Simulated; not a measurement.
What PBE and r²SCAN cost for BiPO4

The system is a crystal of composition BiPO4. A run at the r²SCAN level (6 atoms, 6×6×6 k mesh) took 7.2 s, on 1 thread of an Intel Xeon 6975P-C (Granite Rapids). Every run below took under a minute.

Starting cell: 6 atoms, space group I-42m, edges of 4.753 Å, angles of 116.2°, 116.2° and 96.7°, 13.29 Å³ per atom. Relaxation of cell and atoms, run with an electronic-structure code. Settings: plane waves to 420 eV with PAW; a 6×6×6 k mesh; no spin polarisation. PBE took 14 s on 1 thread of an Intel Xeon 6975P-C (Granite Rapids). Result: relaxed volume 13.28 Å³/atom, gap 3.53 eV.

Another cell: 6 atoms, space group I-42m, edges of 4.752 Å, angles of 116.1°, 116.1° and 96.8°, 13.28 Å³ per atom. Single point with forces and stress, computed with an electronic-structure code. Settings: plane waves to 500 eV with PAW; a 6×6×6 k mesh; no spin polarisation. r²SCAN took 7.2 s on 1 thread of an Intel Xeon 6975P-C (Granite Rapids). Result: gap 4.08 eV, pressure −5.4 GPa, largest force 0.548 eV/Å.

The forces show that the atoms are well away from equilibrium.

The r²SCAN run was launched with:
    dft run input.yaml --threads 1 --pin off --max-ram 2560MiB --backend cpu --events-out ev --progress --plain --runs-dir out

Each time is the wall time of a single run on a shared host, where other jobs can slow it. The program was a development build of December 2026, and later builds may differ in speed. Gaps are read on the k mesh, which can miss the band edges. The results hold for the settings shown, and need not be converged.
